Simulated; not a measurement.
# What HF and r²SCAN cost for B2NH5O

B2NH5O has 9 atoms, and is taken here as neutral and with spin multiplicity 1. A run at the r²SCAN-D4/def2-SVP level (81 basis functions) took 1.1 s, on 2 threads of an Arm Neoverse V1.

Neighbour distances include: B–O 1.29 to 1.52 Å, B–N 1.55 to 1.65 Å, B–B 2.03 Å, N–H 1.01 Å. Single points, run with an electronic-structure code. Each run used 2 threads of an Arm Neoverse V1.
- r²SCAN-D4 (def2-SVP, 81 functions; no search from other starts): 1.1 s; energy −182.53149 hartree
- HF (STO-3G, 25 functions): 0.10 s; energy −179.36757 hartree

No cost ratio is given, since the runs differ in settings.

The r²SCAN-D4/def2-SVP run was launched with `dft run input.yaml --threads 2 --pin off --max-ram 4350MiB --events-out events.jsonl --progress --plain --runs-dir runs`.

Times are wall-clock times, each measured once on a shared host, where other jobs can slow it. The program was a development build of December 2026, and later builds may differ in speed. Unless noted, its times include a search for a lower state from other starts. Results belong to these settings; their convergence is not shown here.
